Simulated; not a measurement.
# How long does r²SCAN take for Si2H3SeCl?

Si2H3SeCl has 7 atoms, and is taken here with a charge of +1 and with spin multiplicity 2. A run at the r²SCAN-D4/def2-SVP level (101 basis functions) needed 2.5 s, on 2 threads of an Intel Xeon 6975P-C (Granite Rapids).

Neighbour distances: Si–Se 2.11 Å, Si–Cl 1.98 Å, Si–Si 2.35 Å, Si–H 1.47 Å. No bond of normal length joins Si2HSeCl, H and H, which come within 0.81 Å. Single points, computed with an electronic-structure code. Settings: unrestricted. Hardware for each run: 2 threads of an Intel Xeon 6975P-C (Granite Rapids).

| Method | Basis | Energy (hartree) | Wall time | Notes |
| --- | --- | --- | --- | --- |
| r²SCAN-D4 | def2-SVP (101 functions) | −3441.50661 | 2.5 s | no search from other starts |
| HF | STO-3G (48 functions) | −3400.85084 | 2.6 s |  |

No ratio is drawn from the two times, since the runs differ in settings. ⟨S²⟩ of the unrestricted determinant reaches 1.08, against 0.75 for a pure spin state.

The r²SCAN-D4/def2-SVP run was launched with `dft run input.yaml --threads 2 --pin off --max-ram 4350MiB --events-out events.jsonl --progress --plain --runs-dir runs`.

Each time is the wall time of a single run on a host shared with other jobs, which makes it rough. The program was a development build of December 2026, and later builds may differ in speed. Unless noted, its times include a search for a lower state from other starts. The results hold for the settings shown, and need not be converged.
